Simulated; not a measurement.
# What HF and r²SCAN cost for C3H7Al

C3H7Al (SMILES [CH2+][CH][CH2][AlH2]) has 11 atoms, and is taken here with a charge of +1 and with spin multiplicity 2. A run at the r²SCAN-D4/def2-SVP level (95 basis functions) finished in 1.8 s, on 2 threads of an Intel Xeon Platinum 8488C (Sapphire Rapids). Every run below took under ten seconds.

Neighbour distances: Al–C 2.12 Å, C–C 1.36 to 1.43 Å, Al–H 1.53 Å, C–H 1.08 to 1.10 Å. Single points, computed with an electronic-structure code. Settings: unrestricted. Each one ran with 2 threads of an Intel Xeon Platinum 8488C (Sapphire Rapids).

| Method | Basis | Energy (hartree) | Wall time | Notes |
| --- | --- | --- | --- | --- |
| r²SCAN-D4 | def2-SVP (95 functions) | −360.34233 | 1.8 s | no search from other starts |
| HF | STO-3G (31 functions) | −355.05842 | 0.14 s |  |

No ratio is drawn from the two times, since the runs differ in settings.

The r²SCAN-D4/def2-SVP run was launched with `dft run input.yaml --threads 2 --pin off --max-ram 4350MiB --events-out events.jsonl --progress --plain --runs-dir runs`.

Each time is the wall time of a single run on a host shared with other jobs, which makes it rough. The times of the program are those of a development build of December 2026. Unless noted, its times include a search for a lower state from other starts. Results belong to these settings; their convergence is not shown here.
